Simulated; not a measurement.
# Si2H2Cl2 at 2 levels of theory: results, times and hardware

Si2H2Cl2 (SMILES [SiH][SiH](Cl)Cl) has 6 atoms, and is taken here as neutral and with spin multiplicity 3, which need not be its ground state. A run at the r²SCAN-D4/def2-SVP level (82 basis functions) needed 1.6 s, on 2 threads of an Intel Xeon 6975P-C (Granite Rapids). Every run below took under ten seconds.

Neighbour distances: Si–Cl 2.05 to 2.06 Å, Si–Si 2.26 Å, Si–H 1.47 to 1.48 Å. Single points, run with an electronic-structure code. Settings: unrestricted. Each run used 2 threads of an Intel Xeon 6975P-C (Granite Rapids).

| Method | Basis | Energy (hartree) | Wall time | Notes |
| --- | --- | --- | --- | --- |
| r²SCAN-D4 | def2-SVP (82 functions) | −1500.01904 | 1.6 s | no search from other starts |
| HF | STO-3G (38 functions) | −1481.56096 | 0.20 s |  |

No ratio is drawn from the two times, since the runs differ in settings.

The r²SCAN-D4/def2-SVP run was launched with `dft run input.yaml --threads 2 --pin off --max-ram 4350MiB --events-out events.jsonl --progress --plain --runs-dir runs`.

Times are wall-clock times, each measured once on a host shared with other jobs, which makes it rough. The times of the program are those of a development build of December 2026. Unless noted, its times include a search for a lower state from other starts. Results belong to these settings; their convergence is not shown here.
